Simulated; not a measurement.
C6H4ClNO2 at 3 levels of theory: results, times and hardware

C6H4ClNO2 (SMILES NC1=CC(=O)C=C(Cl)C1=O) has 14 atoms, and is taken here as neutral and with spin multiplicity 1. A run at the CCSD(T)/def2-SVP level (164 basis functions) took 3.9 min, on 2 threads of an Intel Xeon at 2.5 GHz (Skylake/Cascade Lake). Every run below took under five minutes.

Neighbour distances include: C–Cl 1.73 Å, C–O 1.21 to 1.22 Å, C–N 1.35 Å, C–C 1.34 to 1.51 Å. Single points, computed with an electronic-structure code. Each run used 2 threads of an Intel Xeon at 2.5 GHz (Skylake/Cascade Lake).

Method   Basis                       Energy (hartree)  Correlation energy (hartree)  Wall time  Notes
MP2      def2-TZVPP (377 functions)  −895.13505        −1.77056                      86 s       14 frozen orbitals
CCSD(T)  def2-SVP (164 functions)    −894.22642        −1.52319                      3.9 min    14 frozen orbitals

No ratio is drawn from the two times, since the runs differ in settings.

Another geometry was used too. Neighbour distances include: C–Cl 1.72 Å, C–O 1.21 to 1.22 Å, C–N 1.35 Å, C–C 1.34 to 1.50 Å. Single point, computed with an electronic-structure code. Settings: def2-SVP (164 functions); no search from other starts. r²SCAN-D4 took 7.2 s on 2 threads of an Intel Xeon at 2.5 GHz (Skylake/Cascade Lake). Result: energy −895.70268 hartree, HOMO–LUMO gap 1.88 eV.

The CCSD(T)/def2-SVP run was launched with:
    dft run input.yaml --threads 2 --pin off --max-ram 5220MiB --events-out events.jsonl --progress --plain --runs-dir runs

Times are wall-clock times, each measured once on a host shared with other jobs, which makes it rough. The program was a development build of December 2026, and later builds may differ in speed. Unless noted, its times include a search for a lower state from other starts. The results hold for the settings shown, and need not be converged.
